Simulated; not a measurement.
The cost of calculations on C4Sn

C4Sn has 5 atoms, and is taken here with a charge of −1 and with spin multiplicity 2. A run at the PBE0-D4/def2-TZVPD level (204 basis functions) took 72 s, on 4 threads of an Arm Neoverse V1. Every run below took under five minutes.

Neighbour distances: Sn–C 1.98 Å, C–C 1.27 to 1.31 Å. Single points, run with an electronic-structure code. Settings: def2-TZVPD (204 functions); unrestricted; no search from other starts; core potential. Each run used 4 threads of an Arm Neoverse V1.

Method     Energy (hartree)  Wall time  Notes
PBE-D4     −366.47584        11 s       started from an earlier run
r²SCAN-D4  −366.65180        52 s       started from an earlier run
PBE0-D4    −366.47267        72 s

No ratio to PBE-D4 is drawn for r²SCAN-D4 or PBE0-D4, because of different settings or a start from an earlier run. The highest filled level lies above zero in at least one run, where the extra charge is then held only by the finite basis.

The PBE0-D4 run was launched with:
    dft run in.yaml --threads 4 --pin off --events-out ev --progress --plain --max-ram 4787MiB

Each time is the wall time of a single run on a host shared with other jobs, which makes it rough. The program was a development build of December 2026, and later builds may differ in speed. The results hold for the settings shown, and need not be converged.
